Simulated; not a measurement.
# What PBE and PBE0 cost for C10H15Ga

C10H15Ga has 26 atoms, and is taken here with a charge of −1 and with spin multiplicity 2. A run at the PBE0-D4/def2-TZVP level (448 basis functions) took 3.4 min, on 4 threads of an Arm Neoverse V2. Every run below took under five minutes.

Neighbour distances: Ga–C 2.43 Å, C–C 1.44 to 1.50 Å, C–H 1.11 Å. Single points, computed with an electronic-structure code. Settings: def2-TZVP (448 functions); unrestricted; no search from other starts. Each one ran with 4 threads of an Arm Neoverse V2.

| Method | Energy (hartree) | Wall time | Notes |
| --- | --- | --- | --- |
| PBE-D4 | −2314.28426 | 1.7 min | started from an earlier run |
| BHLYP-D4 | −2314.81440 | 2.5 min | started from an earlier run |
| PBE0-D4 | −2314.37105 | 3.4 min |  |

No ratio to PBE-D4 is drawn for BHLYP-D4 or PBE0-D4, because of different settings or a start from an earlier run. The highest filled level lies above zero in at least one run, where the extra charge is then held only by the finite basis.

The PBE0-D4 run was launched with `dft run in.yaml --threads 4 --pin off --events-out ev --progress --plain --max-ram 6963MiB`.

Times are wall-clock times, each measured once on a host shared with other jobs, which makes it rough. The program was a development build of December 2026, and later builds may differ in speed. The results hold for the settings shown, and need not be converged.
